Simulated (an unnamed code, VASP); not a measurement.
# What HSE06 cost for Be10Zn6O16

The system is an interface cell of composition Be10Zn6O16. A run at the HSE06 level (32 atoms, 3×4×1 k mesh) needed 15 s in the unnamed code, on one NVIDIA GB300 GPU and 8 threads of an Arm Neoverse V2.

Cell: 32 atoms, edges of 4.347, 2.693 and 21.708 Å, angles of 90°. Single points with forces, populations and analysis of states, computed with the unnamed code. Settings: a 3×4×1 k mesh; no spin polarisation. Each one ran with one NVIDIA GB300 GPU and 8 threads of an Arm Neoverse V2.
- r²SCAN (plane waves to 500 eV with PAW): 2.7 s; gap 1.90 eV, largest force 0.055 eV/Å
- HSE06 (plane waves to 420 eV with PAW): 15 s; gap 3.06 eV, largest force 0.106 eV/Å

No ratio is drawn from the two times, since the runs differ in settings.

The cell is the same as above. Single points with forces and stress, computed with VASP 6.6.1. Settings: no spin polarisation. Each one ran with 1 MPI rank on an AMD EPYC (Zen 5).
- PBEsol (plane waves to 520 eV with PAW (Be, O, Zn); 4×6×1 mesh): gap 1.32 eV, largest force 0.086 eV/Å
- r²SCAN (plane waves to 580 eV with PAW (Be, O, Zn); 3×4×1 mesh): gap 1.89 eV, largest force 0.067 eV/Å

r²SCAN includes a first step with PBE.

The HSE06 run was launched with `dft run in.yaml --threads 8 --pin off --max-ram 118750MiB --runs-dir r --events-out ev --progress --plain --backend cuda --devices 0,`.

Times are wall-clock times, each measured once on a shared host, where other jobs can slow it. Other jobs may have used the GPU too. The unnamed code was a development build of December 2026, and later builds may differ in speed. Gaps lie between the cell's highest filled and lowest empty level on the k mesh. The results hold for the settings shown, and need not be converged.
